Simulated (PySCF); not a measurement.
C7H11NO at 2 levels of theory: results, times and hardware

C7H11NO (SMILES COC1CCC(C#N)C1) has 20 atoms, and is taken here as neutral and with spin multiplicity 1. An NMR calculation at the B3LYP/pcSseg-1 level (208 basis functions) took 30 s in PySCF, on 1 thread of an Arm Neoverse V2. Every run below took under a minute.

Neighbour distances: C–O 1.40 to 1.41 Å, C–N 1.14 Å, C–C 1.44 to 1.54 Å, C–H 1.09 to 1.10 Å. NMR calculations, run with PySCF 2.14.0 (with in-house routines). Settings: density fitting. Hardware for each run: 1 thread of an Arm Neoverse V2.

Method     Basis                     Mean C shielding (ppm)  Mean H shielding (ppm)  HOMO–LUMO gap (eV)  Wall time  Notes
B3LYP      pcSseg-1 (208 functions)  121.8                   29.09                   7.52                30 s       continuum solvent, cyclohexane
BHandHLYP  6-31G* (148 functions)    143.4                   29.96                   11.12               17 s

No ratio is drawn from the two times, since the runs differ in settings.

Each time is the wall time of a single run on a host shared with other jobs, which makes it rough. The results hold for the settings shown, and need not be converged.
